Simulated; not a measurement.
# AlH3SOF2 at 2 levels of theory: results, times and hardware

AlH3SOF2 has 8 atoms, and is taken here as neutral and with spin multiplicity 1. A geometry optimisation at the BHLYP-D4/def2-SVP level (93 basis functions) needed 31 s, on 2 threads of an Arm Neoverse V2. Every run below took under a minute.

Neighbour distances at the start: Al–S 2.23 Å, Al–F 1.64 Å, S–H 1.35 Å, O–H 0.95 to 0.96 Å. No bond of normal length joins AlHSF2 and H2O, which come within 2.66 Å. Geometry optimisation, run with an electronic-structure code. Settings: def2-SVP (93 functions). BHLYP-D4 took 31 s on 2 threads of an Arm Neoverse V2. Result: energy −917.05110 hartree, dipole 5.09 D.

Neighbour distances at the start: Al–S 2.24 Å, Al–F 1.67 Å, S–H 1.37 Å, O–H 0.98 to 1.00 Å. No bond of normal length joins AlHSF2 and H2O, which come within 2.60 Å. Geometry optimisation, run with an electronic-structure code. Settings: def2-SVP (93 functions). PBE took 12 s on 2 threads of an Intel Xeon Platinum 8488C (Sapphire Rapids). Result: energy −916.56539 hartree, dipole 4.30 D.

The BHLYP-D4 run was launched with `dft run input.yaml --threads 2 --pin off --max-ram 3072MiB --backend cpu --events-out ev --progress --plain --runs-dir out`.

Times are wall-clock times, each measured once on a shared host, where other jobs can slow it. The program was a development build of December 2026, and later builds may differ in speed. Unless noted, its times include a search for a lower state from other starts. The results hold for the settings shown, and need not be converged.
